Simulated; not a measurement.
How long does CCSDTQ take for GeSiH4?

GeSiH4 has 6 atoms, and is taken here as neutral and with spin multiplicity 1. A run at the CCSDTQ/cc-pVDZ level (65 basis functions) finished in 56 s, on one NVIDIA H100 GPU and 2 threads of an AMD EPYC 7R13 (Zen 3). Every run below took under five minutes.

Neighbour distances: Ge–Si 2.46 Å, Ge–H 1.59 Å, Si–H 1.49 Å. Single points, run with an electronic-structure code.

Method    Basis                    Energy (hartree)  Correlation energy (hartree)  Wall time  Hardware                                            Notes
PBE       cc-pVTZ (133 functions)  −2368.41969       –                             13 s       1 × NVIDIA H100 + 2 threads, AMD EPYC 7R13 (Zen 3)  unrestricted
r²SCAN    cc-pVTZ (133 functions)  −2368.85099       –                             12 s       1 × NVIDIA H100 + 2 threads, AMD EPYC 7R13 (Zen 3)  unrestricted
HF        cc-pVTZ (133 functions)  −2366.63296       –                             14 s       1 thread, AMD EPYC 7R13 (Zen 3)                     unrestricted
B3LYP     cc-pVTZ (133 functions)  −2368.97074       –                             16 s       1 × NVIDIA H100 + 2 threads, AMD EPYC 7R13 (Zen 3)  unrestricted
PBE0      cc-pVTZ (133 functions)  −2368.50467       –                             15 s       1 × NVIDIA H100 + 2 threads, AMD EPYC 7R13 (Zen 3)  unrestricted
ωB97M-V   cc-pVTZ (133 functions)  −2368.74354       –                             21 s       1 × NVIDIA H100 + 2 threads, AMD EPYC 7R13 (Zen 3)  unrestricted
B2PLYP    cc-pVTZ (133 functions)  −2368.35493       –                             22 s       1 × NVIDIA H100 + 2 threads, AMD EPYC 7R13 (Zen 3)  19 frozen orbitals; unrestricted
RPA@PBE   cc-pVTZ (133 functions)  −2367.06523       −0.47384                      23 s       1 × NVIDIA H100 + 2 threads, AMD EPYC 7R13 (Zen 3)  19 frozen orbitals; unrestricted
CCSD(T)   cc-pVTZ (133 functions)  −2366.90922       −0.27623                      26 s       1 × NVIDIA H100 + 2 threads, AMD EPYC 7R13 (Zen 3)  19 frozen orbitals; unrestricted
CCSDT(Q)  cc-pVTZ (133 functions)  −2366.91124       −0.27825                      1.8 min    1 × NVIDIA H100 + 2 threads, AMD EPYC 7R13 (Zen 3)  19 frozen orbitals; unrestricted
CCSDTQ    cc-pVDZ (65 functions)   −2366.77945       −0.23566                      56 s       1 × NVIDIA H100 + 2 threads, AMD EPYC 7R13 (Zen 3)  19 frozen orbitals

No ratio to PBE/cc-pVTZ is drawn for the higher levels, because of different settings or searches for a lower state. ⟨S²⟩ of the unrestricted determinant reaches 0.36, against 0.00 for a pure spin state. CCSDT(Q)/cc-pVTZ lies 2.02 millihartree below CCSD(T)/cc-pVTZ. The T1 diagnostic reaches 0.081, so coupled cluster is less dependable here than usual. A busy host probably lengthened several of these runs.

Another geometry was used too. Neighbour distances: Ge–Si 2.37 Å, Ge–H 1.55 Å, Si–H 1.48 to 1.49 Å. Single points, computed with an electronic-structure code. Settings: cc-pVDZ (65 functions); unrestricted. Each run used 1 thread of an Arm Neoverse V2.

Method  Energy (hartree)  Correlation energy (hartree)  Wall time  Notes
PBE     −2368.31482       –                             8.0 s
MP2     −2366.72516       −0.18773                      4.7 s      14 frozen orbitals; also forces

No ratio is drawn from the two times, since the runs differ in settings. ⟨S²⟩ of the unrestricted determinant reaches 0.75, against 0.00 for a pure spin state.

The CCSDTQ/cc-pVDZ run was launched with:
    dft run in.yaml --threads 2 --pin off --events-out ev --progress --plain --max-ram 24576MiB --backend cuda --devices 0, --max-vram 18GiB

Times are wall-clock times, each measured once on a host shared with other jobs, which makes it rough. Other jobs may have used the GPU too. The times of the program are those of a development build of December 2026. Unless noted, its times include a search for a lower state from other starts. The results hold for the settings shown, and need not be converged.
